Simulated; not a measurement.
# What r²SCAN and CCSD(T) cost for AlGeSiH2

AlGeSiH2 (SMILES [AlH2-]1[Si+]=[Ge]1) has 5 atoms, and is taken here as neutral and with spin multiplicity 2. A run at the CCSD(T)/def2-SVP level (78 basis functions) took 17 s, on 1 thread of an Intel Xeon Platinum 8488C (Sapphire Rapids).

Neighbour distances: Ge–Si 2.20 Å, Al–Ge 2.60 Å, Al–Si 2.53 Å, Al–H 1.60 Å. Single points, run with an electronic-structure code. Settings: unrestricted. Each one ran with 1 thread of an Intel Xeon Platinum 8488C (Sapphire Rapids).
- PBE0 (def2-TZVPD, 158 functions; also forces): 16 s; energy −2609.57672 hartree, dipole 0.64 D
- MP2 (def2-TZVPP, 160 functions; 19 frozen orbitals): 37 s; energy −2607.73039 hartree, correlation energy −0.41204 hartree
- CCSD(T) (def2-SVP, 78 functions; 19 frozen orbitals): 17 s; energy −2607.27527 hartree, correlation energy −0.40804 hartree

No ratio to PBE0/def2-TZVPD is drawn for MP2/def2-TZVPP or CCSD(T)/def2-SVP, since the runs differ in settings. ⟨S²⟩ of the unrestricted determinant reaches 0.96, against 0.75 for a pure spin state.

Another geometry was used too. Neighbour distances: Ge–Si 2.34 Å, Al–Ge 2.54 Å, Al–Si 2.48 Å, Al–H 1.59 Å. Single point, run with an electronic-structure code. Settings: def2-SVP (78 functions); unrestricted; no search from other starts. r²SCAN-D4 took 7.8 s on 1 thread of an Intel Xeon Platinum 8488C (Sapphire Rapids). Result: energy −2609.54759 hartree.

The CCSD(T)/def2-SVP run was launched with `dft run input.yaml --threads 1 --pin off --max-ram 2610MiB --events-out events.jsonl --progress --plain --runs-dir runs`.

Each time is the wall time of a single run on a shared host, where other jobs can slow it. The program was a development build of December 2026, and later builds may differ in speed. Unless noted, its times include a search for a lower state from other starts. Results belong to these settings; their convergence is not shown here.
